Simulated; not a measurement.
# Timings for Co2Si8As: PBE and r²SCAN

The system is a supercell of composition Co2Si8As. A run at the r²SCAN level (11 atoms, 3×3×3 k mesh) finished in 2.3 s, on 8 threads of an AMD EPYC 9R45 (Zen 5).

Cell: 11 atoms, edges of 5.360 Å, angles of 90°, 14.00 Å³ per atom. Single points with forces, run with an electronic-structure code. Settings: no spin polarisation. Each run used 8 threads of an AMD EPYC 9R45 (Zen 5).

| Method | Basis | k mesh | Gap (eV) | Largest force (eV/Å) | Wall time |
| --- | --- | --- | --- | --- | --- |
| PBE | PAW (an earlier set), 420 eV | 6×6×6 | none | 0.167 | 5.2 s |
| r²SCAN | PAW (an earlier set), 500 eV | 3×3×3 | none | 0.182 | 2.3 s |

No ratio is drawn from the two times, since the runs differ in settings.

The r²SCAN run was launched with `dft run input.yaml --threads 8 --pin off --max-ram 19783MiB --backend cpu --events-out ev --progress --plain --runs-dir out`.

Each time is the wall time of a single run on a host shared with other jobs, which makes it rough. The program was a development build of December 2026, and later builds may differ in speed. Results belong to these settings; their convergence is not shown here.
